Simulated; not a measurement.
How long does r²SCAN take for C4H8O2S?

C4H8O2S (SMILES CC1CS(=O)(=O)C1) has 15 atoms, and is taken here as neutral and with spin multiplicity 1. A run at the r²SCAN-D4/def2-SVP level (142 basis functions) needed 2.2 s, on 4 threads of an Arm Neoverse V1. Every run below took under ten seconds.

Neighbour distances: S–O 1.43 to 1.44 Å, C–S 1.83 Å, C–C 1.52 to 1.53 Å, C–H 1.08 to 1.09 Å. Single points, computed with an electronic-structure code. Each run used 4 threads of an Arm Neoverse V1.

Method     Basis                     Energy (hartree)  Wall time  Notes
r²SCAN-D4  def2-SVP (142 functions)  −705.24818        2.2 s      no search from other starts
HF         STO-3G (47 functions)     −694.75707        0.22 s

No cost ratio is given, since the runs differ in settings.

The r²SCAN-D4/def2-SVP run was launched with:
    dft run input.yaml --threads 4 --pin off --max-ram 7830MiB --events-out events.jsonl --progress --plain --runs-dir runs

Each time is the wall time of a single run on a host shared with other jobs, which makes it rough. The times of the program are those of a development build of December 2026. Unless noted, its times include a search for a lower state from other starts. The results hold for the settings shown, and need not be converged.
